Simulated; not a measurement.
# Timings for B7SiH9: BLYP, RPA@PBE and more

B7SiH9 has 17 atoms, and is taken here with a charge of −2 and with spin multiplicity 1. A run at the RPA@PBE/def2-SVPD level (236 basis functions) finished in 7.0 s, on 4 threads of an Intel Xeon Platinum 8124M, building on an earlier run.

Neighbour distances: B–Si 1.97 Å, B–B 1.66 to 1.83 Å, Si–H 1.53 Å, B–H 1.22 to 1.23 Å. Single points, run with an electronic-structure code. Settings: no search from other starts. Each one ran with 4 threads of an Intel Xeon Platinum 8124M.

| Method | Basis | Energy (hartree) | Correlation energy (hartree) | HOMO–LUMO gap (eV) | Wall time | Notes |
| --- | --- | --- | --- | --- | --- | --- |
| BLYP-D4 | def2-TZVPD (383 functions) | −468.84729 | – | 2.26 | 7.0 s | started from an earlier run |
| revPBE-D4 | def2-TZVPD (383 functions) | −468.91680 | – | 2.25 | 6.0 s | started from an earlier run |
| B97M-V | def2-TZVPD (383 functions) | −469.00104 | – | 2.68 | 18 s | started from an earlier run |
| r²SCAN-D4 | def2-TZVPD (383 functions) | −468.82132 | – | 3.11 | 8.5 s | started from an earlier run |
| HF | STO-3G (53 functions) | −461.17028 | – | 17.07 | 0.30 s |  |
| PBE0-D4 | def2-TZVPD (383 functions) | −468.61163 | – | 3.73 | 12 s | started from an earlier run |
| MP2 | def2-SVPD (236 functions) | −467.50486 | −0.84457 | – | 4.7 s | 12 frozen orbitals; started from an earlier run |
| RPA@PBE | def2-SVPD (236 functions) | −468.03214 | −1.42495 | – | 7.0 s | 12 frozen orbitals; started from an earlier run |

No ratio to BLYP-D4/def2-TZVPD is drawn for the higher levels, because of different settings or a start from an earlier run. The highest filled level lies above zero in at least one run, where the extra charge is then held only by the finite basis.

The RPA@PBE/def2-SVPD run was launched with `dft run in.yaml --threads 4 --pin off --events-out ev --progress --plain --max-ram 4787MiB`.

Each time is the wall time of a single run on a shared host, where other jobs can slow it. The program was a development build of December 2026, and later builds may differ in speed. The results hold for the settings shown, and need not be converged.
